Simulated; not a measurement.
# What PBE and r²SCAN cost for LaMnCuGe2

The system is a crystal of composition LaMnCuGe2. A relaxation of cell and atoms at the r²SCAN level (5 atoms, 10×10×10 k mesh) finished in 3.3 min, on 8 threads of an Arm Neoverse V1. Every run below took under five minutes.

Starting cell: 5 atoms, space group I-4m2, edges of 6.111 Å, angles of 139.5°, 139.5° and 58.7°, 19.09 Å³ per atom. Relaxations of cell and atoms, run with an electronic-structure code. Further output: populations. Settings: a 10×10×10 k mesh; spin-polarised.

| Method | Basis | Relaxed volume (Å³/atom) | Gap (eV) | Net moment (μB) | Wall time | Hardware | Notes |
| --- | --- | --- | --- | --- | --- | --- | --- |
| PBE | PAW, 420 eV | 18.94 | none | 3.60 | 38 s | 8 threads, Intel Xeon 6975P-C (Granite Rapids) |  |
| PBEsol | PAW, 420 eV | 18.03 | none | 3.42 | 62 s | 8 threads, Intel Xeon 6975P-C (Granite Rapids) |  |
| r²SCAN | PAW, 500 eV | 18.95 | none | 3.99 | 3.3 min | 8 threads, Arm Neoverse V1 | also fields on a grid |

No ratio to PBE is drawn for r²SCAN, since the runs differ in hardware and settings.

The r²SCAN run was launched with `dft run input.yaml --threads 8 --pin off --max-ram 14336MiB --backend cpu --events-out ev --progress --plain --runs-dir out`.

Times are wall-clock times, each measured once on a host shared with other jobs, which makes it rough. The times of the program are those of a development build of December 2026. Some runs may not have reached the lowest state. The results hold for the settings shown, and need not be converged.
